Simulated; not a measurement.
# HgGa2Te4: results and run times by method

The system is a crystal of composition HgGa2Te4. A relaxation of cell and atoms at the r²SCAN+rVV10 level (7 atoms, 4×4×4 k mesh) finished in 2.9 min, on 4 threads of an Arm Neoverse N1. Every run below took under five minutes.

Starting cell: 7 atoms, space group P-42m, edges of 6.089, 6.089 and 5.673 Å, angles of 90°, 30.05 Å³ per atom. Relaxation of cell and atoms, computed with an electronic-structure code. Settings: plane waves to 500 eV with PAW; a 4×4×4 k mesh; no spin polarisation. r²SCAN+rVV10 took 2.9 min on 4 threads of an Arm Neoverse N1. Result: relaxed volume 31.23 Å³/atom, no gap.

Starting cell: 7 atoms, space group P1, edges of 6.155, 6.129 and 5.710 Å, angles of 89.4°, 89.2° and 90.8°, 30.76 Å³ per atom. Relaxation of cell and atoms, computed with an electronic-structure code. Settings: plane waves to 420 eV with PAW; a 4×4×4 k mesh; no spin polarisation. PBEsol took 2.4 min on 4 threads of an Arm Neoverse N1. Result: relaxed volume 30.04 Å³/atom, no gap.

The r²SCAN+rVV10 run was launched with `dft run input.yaml --threads 4 --pin off --max-ram 4608MiB --backend cpu --events-out ev --progress --plain --runs-dir out`.

Each time is the wall time of a single run on a host shared with other jobs, which makes it rough. The program was a development build of December 2026, and later builds may differ in speed. The results hold for the settings shown, and need not be converged.
